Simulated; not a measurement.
# What r²SCAN and CCSD(T) cost for C4H9BeCl

C4H9BeCl (SMILES CCC[CH2][Be][Cl]) has 15 atoms, and is taken here as neutral and with spin multiplicity 1. A run at the CCSD(T)/def2-SVP level (128 basis functions) took 29 s, on 2 threads of an Arm Neoverse V1. Every run below took under a minute.

Neighbour distances: Be–Cl 1.82 Å, C–C 1.53 to 1.54 Å, Be–C 1.67 Å, C–H 1.10 to 1.11 Å. Single points, run with an electronic-structure code. Each run used 2 threads of an Arm Neoverse V1.
- MP2 (def2-TZVPP, 311 functions; 9 frozen orbitals): 11 s; energy −631.96099 hartree, correlation energy −0.95961 hartree
- CCSD(T) (def2-SVP, 128 functions; 9 frozen orbitals): 29 s; energy −631.48940 hartree, correlation energy −0.83086 hartree

No cost ratio is given, since the runs differ in settings.

Another geometry was used too. Neighbour distances: Be–Cl 1.77 Å, C–C 1.52 to 1.54 Å, Be–C 1.74 Å, C–H 1.09 Å. Single point, run with an electronic-structure code. Settings: def2-SVP (128 functions); no search from other starts. r²SCAN-D4 took 2.9 s on 2 threads of an Arm Neoverse V1. Result: energy −632.44635 hartree.

The CCSD(T)/def2-SVP run was launched with `dft run input.yaml --threads 2 --pin off --max-ram 4350MiB --events-out events.jsonl --progress --plain --runs-dir runs`.

Each time is the wall time of a single run on a shared host, where other jobs can slow it. The times of the program are those of a development build of December 2026. Unless noted, its times include a search for a lower state from other starts. The results hold for the settings shown, and need not be converged.
